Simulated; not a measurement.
# The cost of calculations on C3H5NO

C3H5NO (SMILES NC1=COC1) has 10 atoms, and is taken here as neutral and with spin multiplicity 1. A run at the CCSD(T)/def2-TZVPP level (225 basis functions) finished in 50 s, on 2 threads of an AMD EPYC 9R45 (Zen 5).

Neighbour distances include: C–O 1.40 to 1.45 Å, C–N 1.38 Å, C–C 1.34 to 1.50 Å, N–H 1.01 Å. Single points, run with an electronic-structure code. Each one ran with 2 threads of an AMD EPYC 9R45 (Zen 5).

| Method | Basis | Energy (hartree) | Correlation energy (hartree) | HOMO–LUMO gap (eV) | Dipole (D) | Wall time | Notes |
| --- | --- | --- | --- | --- | --- | --- | --- |
| LDA | def2-TZVPP (225 functions) | −245.26689 | – | 4.27 | – | 0.65 s |  |
| revPBE-D4 | def2-TZVPP (225 functions) | −247.27674 | – | 4.21 | – | 1.1 s |  |
| B97M-V | def2-TZVPP (225 functions) | −247.29244 | – | 4.74 | – | 3.7 s |  |
| r²SCAN-D4 | def2-TZVPP (225 functions) | −247.18521 | – | 4.83 | 2.54 | 2.2 s | also forces |
| HSE06-D4 | def2-TZVPP (225 functions) | −247.03252 | – | 5.55 | – | 1.4 s |  |
| PBE0-D4 | def2-TZVPP (225 functions) | −247.04559 | – | 6.32 | – | 1.3 s |  |
| r²SCAN0-D4 | def2-TZVPP (225 functions) | −247.15169 | – | 6.86 | – | 2.1 s |  |
| B2PLYP | def2-TZVPP (225 functions) | −247.12372 | – | – | – | 2.7 s | 5 frozen orbitals |
| MP2 | def2-QZVPP (435 functions) | −246.83917 | −0.99074 | – | – | 11 s | 5 frozen orbitals |
| RPA@PBE | def2-TZVPP (225 functions) | −247.24415 | −1.46047 | – | – | 2.7 s | 5 frozen orbitals |
| CCSD(T) | def2-TZVPP (225 functions) | −246.82872 | −0.99159 | – | – | 50 s | 5 frozen orbitals |

With matching settings and hardware, B2PLYP/def2-TZVPP took about 2.6 times as long as revPBE-D4/def2-TZVPP, RPA@PBE/def2-TZVPP about 2.6 times and CCSD(T)/def2-TZVPP about 48 times. No ratio to revPBE-D4/def2-TZVPP is drawn for r²SCAN-D4/def2-TZVPP or MP2/def2-QZVPP, since the runs differ in settings.

The CCSD(T)/def2-TZVPP run was launched with `dft run in.yaml --threads 2 --pin off --events-out ev --progress --plain --max-ram 4352MiB`.

Each time is the wall time of a single run on a host shared with other jobs, which makes it rough. The times of the program are those of a development build of December 2026. Unless noted, its times include a search for a lower state from other starts. Results belong to these settings; their convergence is not shown here.
